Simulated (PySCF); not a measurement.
Timings for C8H10NS: ωB97X and PBE0

C8H10NS (SMILES CC([S-])Nc1ccccc1) has 20 atoms, and is taken here with a charge of −1 and with spin multiplicity 1. An NMR calculation at the PBE0/pcSseg-1 level (227 basis functions) finished in 40 s in PySCF, on 1 thread of an Arm Neoverse V1. Every run below took under a minute.

Neighbour distances include: C–S 1.81 Å, C–N 1.35 to 1.46 Å, C–C 1.39 to 1.53 Å, N–H 1.01 Å. NMR calculation, run with PySCF 2.14.0 (with in-house routines). Settings: pcSseg-1 (227 functions); density fitting. PBE0 took 40 s on 1 thread of an Arm Neoverse V1. Result: mean C shielding 78.8 ppm, mean H shielding 26.90 ppm, HOMO–LUMO gap 3.32 eV.

The geometry is the same as above. Single point, computed with PySCF 2.14.0 (with in-house routines). Settings: ma-def2-SVP (234 functions); density fitting. ωB97X-D3(BJ) took 22 s on 1 thread of an Arm Neoverse V1. Result: energy −763.68446 hartree, HOMO–LUMO gap 6.94 eV.

Each time is the wall time of a single run on a host shared with other jobs, which makes it rough. The results hold for the settings shown, and need not be converged.
